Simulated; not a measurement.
# The cost of calculations on Sr2Se2

Sr2Se2 has 4 atoms, and is taken here as neutral and with spin multiplicity 1. A run at the CCSD(T)/def2-TZVPP level (176 basis functions) finished in 93 s, on 4 threads of an Arm Neoverse V2, building on an earlier run. Every run below took under five minutes.

Neighbour distances: Sr–Sr 3.64 Å, Sr–Se 2.99 Å, Se–Se 2.44 Å. Single points, computed with an electronic-structure code. Settings: no search from other starts; core potential; started from an earlier run. Each one ran with 4 threads of an Arm Neoverse V2.
- PBE-D4 (def2-TZVP, 162 functions; also forces): 1.9 s; energy −4863.95273 hartree, HOMO–LUMO gap 0.83 eV, dipole 3.76 D
- r²SCAN-D4 (def2-TZVP, 162 functions): 4.4 s; energy −4864.66539 hartree, HOMO–LUMO gap 0.90 eV
- B3LYP-D4 (def2-TZVP, 162 functions): 2.9 s; energy −4864.76208 hartree, HOMO–LUMO gap 1.42 eV
- CAM-B3LYP-D4 (def2-TZVP, 162 functions): 3.0 s; energy −4864.84017 hartree, HOMO–LUMO gap 2.84 eV
- PBE0-D4 (def2-TZVP, 162 functions): 2.7 s; energy −4864.08791 hartree, HOMO–LUMO gap 1.62 eV
- CCSD(T) (def2-TZVPP, 176 functions; 18 frozen orbitals): 93 s; energy −4861.55550 hartree, correlation energy −1.02457 hartree

No ratio to PBE-D4/def2-TZVP is drawn for the higher levels, since the runs differ in settings.

The CCSD(T)/def2-TZVPP run was launched with `dft run in.yaml --threads 4 --pin off --events-out ev --progress --plain --max-ram 4787MiB`.

Times are wall-clock times, each measured once on a shared host, where other jobs can slow it. The program was a development build of December 2026, and later builds may differ in speed. The results hold for the settings shown, and need not be converged.
